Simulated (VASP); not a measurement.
W at 3 levels of theory: results, times and hardware

The system is a crystal of composition W. A relaxation of cell and atoms at the r²SCAN level (1 atom, 8×8×8 k mesh) needed 5.8 min in VASP, with 1 MPI rank on an Intel Xeon Platinum 8259CL (Cascade Lake). Every run below took under ten minutes.

Starting cell: 1 atom, space group I4/mmm, edges of 2.901 Å, angles of 122.4°, 122.4° and 85.8°, 16.58 Å³ per atom. Relaxations of cell and atoms, run with VASP 6.6.1. Settings: no spin polarisation.

Method  Basis               k mesh    Relaxed volume (Å³/atom)  Gap (eV)  Wall time  Hardware
PBE     PAW (W_sv), 600 eV  20×20×20  16.52                     none      6.6 min    1 MPI rank, AMD EPYC 9R45 (Zen 5)
PBEsol  PAW (W_sv), 500 eV  8×8×8     16.05                     none      45 s       1 MPI rank, Intel Xeon (Emerald Rapids)
r²SCAN  PAW (W_sv), 600 eV  8×8×8     16.29                     none      5.8 min    1 MPI rank, Intel Xeon Platinum 8259CL (Cascade Lake)

No ratio to PBE is drawn for r²SCAN, since the runs differ in hardware and settings. The time of r²SCAN includes a first step with PBE, which took 14 s.

Each step of the r²SCAN run was launched with:
    mpirun -np 1 vasp_std > vasp.out

Times are wall-clock times, each measured once on a shared host, where other jobs can slow it. Results belong to these settings; their convergence is not shown here.
